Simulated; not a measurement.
Timings for C2H5BO2: LDA, CCSD(T) and more

C2H5BO2 (SMILES B1COCO1) has 10 atoms, and is taken here as neutral and with spin multiplicity 1. A run at the CCSD(T)/def2-TZVPP level (225 basis functions) needed 99 s, on 2 threads of an Intel Xeon Platinum 8488C (Sapphire Rapids). Every run below took under five minutes.

Neighbour distances include: C–O 1.39 to 1.43 Å, B–O 1.35 Å, B–C 1.57 Å, C–H 1.09 to 1.10 Å. Single points, run with an electronic-structure code. Each run used 2 threads of an Intel Xeon Platinum 8488C (Sapphire Rapids).

Method      Basis                       Energy (hartree)  Correlation energy (hartree)  HOMO–LUMO gap (eV)  Dipole (D)  Wall time  Notes
LDA         def2-TZVPP (225 functions)  −252.55815        –                             4.66                –           1.2 s
revPBE-D4   def2-TZVPP (225 functions)  −254.58317        –                             4.88                –           1.9 s
B97M-V      def2-TZVPP (225 functions)  −254.60827        –                             5.61                –           7.5 s
r²SCAN-D4   def2-TZVPP (225 functions)  −254.50507        –                             5.51                0.57        3.9 s      also forces
HSE06-D4    def2-TZVPP (225 functions)  −254.34417        –                             6.61                –           2.7 s
PBE0-D4     def2-TZVPP (225 functions)  −254.35757        –                             7.40                –           2.4 s
r²SCANh-D4  def2-TZVPP (225 functions)  −254.49231        –                             6.45                –           3.7 s
B2PLYP      def2-TZVPP (225 functions)  −254.44858        –                             –                   –           4.9 s      5 frozen orbitals
MP2         def2-QZVPP (435 functions)  −254.15768        −0.95923                      –                   –           22 s       5 frozen orbitals
RPA@PBE     def2-TZVPP (225 functions)  −254.56082        −1.43058                      –                   –           5.0 s      5 frozen orbitals
CCSD(T)     def2-TZVPP (225 functions)  −254.14591        −0.95934                      –                   –           99 s       5 frozen orbitals

With matching settings and hardware, B2PLYP/def2-TZVPP took about 4.1 times as long as LDA/def2-TZVPP, RPA@PBE/def2-TZVPP about 4.2 times and CCSD(T)/def2-TZVPP about 82 times. No ratio to LDA/def2-TZVPP is drawn for r²SCAN-D4/def2-TZVPP or MP2/def2-QZVPP, since the runs differ in settings.

The CCSD(T)/def2-TZVPP run was launched with:
    dft run in.yaml --threads 2 --pin off --events-out ev --progress --plain --max-ram 4352MiB

Each time is the wall time of a single run on a host shared with other jobs, which makes it rough. The times of the program are those of a development build of December 2026. Unless noted, its times include a search for a lower state from other starts. The results hold for the settings shown, and need not be converged.
